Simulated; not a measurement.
C4H6F2OSe at 2 levels of theory: results, times and hardware

C4H6F2OSe (SMILES C[Se]C1C(F)OC1F) has 14 atoms, and is taken here as neutral and with spin multiplicity 1. A run at the r²SCAN-D4/def2-SVP level (160 basis functions) finished in 2.3 s, on 4 threads of an Arm Neoverse V2.

Neighbour distances include: C–Se 1.95 to 1.96 Å, C–F 1.36 Å, C–O 1.40 Å, C–C 1.53 to 1.54 Å. Single points, computed with an electronic-structure code. Each run used 4 threads of an Arm Neoverse V2.

Method     Basis                     Energy (hartree)  Wall time  Notes
r²SCAN-D4  def2-SVP (160 functions)  −2831.62704       2.3 s      no search from other starts
HF         STO-3G (59 functions)     −2796.58674       0.26 s

No cost ratio is given, since the runs differ in settings.

The r²SCAN-D4/def2-SVP run was launched with:
    dft run input.yaml --threads 4 --pin off --max-ram 7830MiB --events-out events.jsonl --progress --plain --runs-dir runs

Each time is the wall time of a single run on a host shared with other jobs, which makes it rough. The program was a development build of December 2026, and later builds may differ in speed. Unless noted, its times include a search for a lower state from other starts. Results belong to these settings; their convergence is not shown here.
